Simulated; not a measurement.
Timings for MgAlNH3: PBE, CCSD(T) and more

MgAlNH3 has 6 atoms, and is taken here as neutral and with spin multiplicity 2. A run at the CCSD(T)/def2-TZVPP level (147 basis functions) took 1.7 min, on 2 threads of an Arm Neoverse V1. Every run below took under five minutes.

Neighbour distances: Mg–Al 2.86 Å, Al–N 2.27 Å, N–H 1.01 Å. Single points, run with an electronic-structure code. Settings: def2-TZVPP (147 functions); unrestricted. Hardware for each run: 2 threads of an Arm Neoverse V1.

Method     Energy (hartree)  Correlation energy (hartree)  Wall time  Notes
PBE-D4     −498.73131        –                             7.0 s
r²SCAN-D4  −498.96005        –                             23 s
B3LYP-D4   −499.10483        –                             14 s
PBE0-D4    −498.77087        –                             11 s
ωB97M-V    −498.98931        –                             36 s
CCSD(T)    −498.24215        −0.52553                      1.7 min    7 frozen orbitals

No ratio to PBE-D4 is drawn for the higher levels, because of different settings or searches for a lower state. ⟨S²⟩ of the unrestricted determinant reaches 1.36, against 0.75 for a pure spin state. The T1 diagnostic reaches 0.058, so coupled cluster is less dependable here than usual.

The CCSD(T) run was launched with:
    dft run in.yaml --threads 2 --pin off --events-out ev --progress --plain --max-ram 4352MiB

Each time is the wall time of a single run on a shared host, where other jobs can slow it. The times of the program are those of a development build of December 2026. Unless noted, its times include a search for a lower state from other starts. The results hold for the settings shown, and need not be converged.
